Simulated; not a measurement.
# Si4PH11 at 3 levels of theory: results, times and hardware

Si4PH11 (SMILES [SiH3][SiH2][SiH2][SiH2]P) has 16 atoms, and is taken here as neutral and with spin multiplicity 1. A run at the MP2/def2-TZVPP level (364 basis functions) finished in 7.8 s, on 4 threads of an Arm Neoverse V2.

Neighbour distances: Si–P 2.29 Å, Si–Si 2.35 to 2.36 Å, P–H 1.44 Å, Si–H 1.50 to 1.51 Å. Single points, computed with an electronic-structure code. Each run used 4 threads of an Arm Neoverse V2.

| Method | Basis | Energy (hartree) | Correlation energy (hartree) | Wall time | Notes |
| --- | --- | --- | --- | --- | --- |
| MP2 | def2-TZVPP (364 functions) | −1503.58476 | −0.66876 | 7.8 s | 25 frozen orbitals |
| CCSD(T) | def2-SVP (145 functions) | −1503.04429 | −0.65524 | 9.6 s | 25 frozen orbitals |

No ratio is drawn from the two times, since the runs differ in settings.

Another geometry was used too. Neighbour distances: Si–P 2.24 Å, Si–Si 2.32 to 2.33 Å, P–H 1.38 Å, Si–H 1.46 to 1.47 Å. Single point, computed with an electronic-structure code. Settings: def2-SVP (145 functions); no search from other starts. r²SCAN-D4 took 1.8 s on 4 threads of an Arm Neoverse V2. Result: energy −1505.31807 hartree.

The MP2/def2-TZVPP run was launched with `dft run input.yaml --threads 4 --pin off --max-ram 7830MiB --events-out events.jsonl --progress --plain --runs-dir runs`.

Times are wall-clock times, each measured once on a host shared with other jobs, which makes it rough. The times of the program are those of a development build of December 2026. Unless noted, its times include a search for a lower state from other starts. Results belong to these settings; their convergence is not shown here.
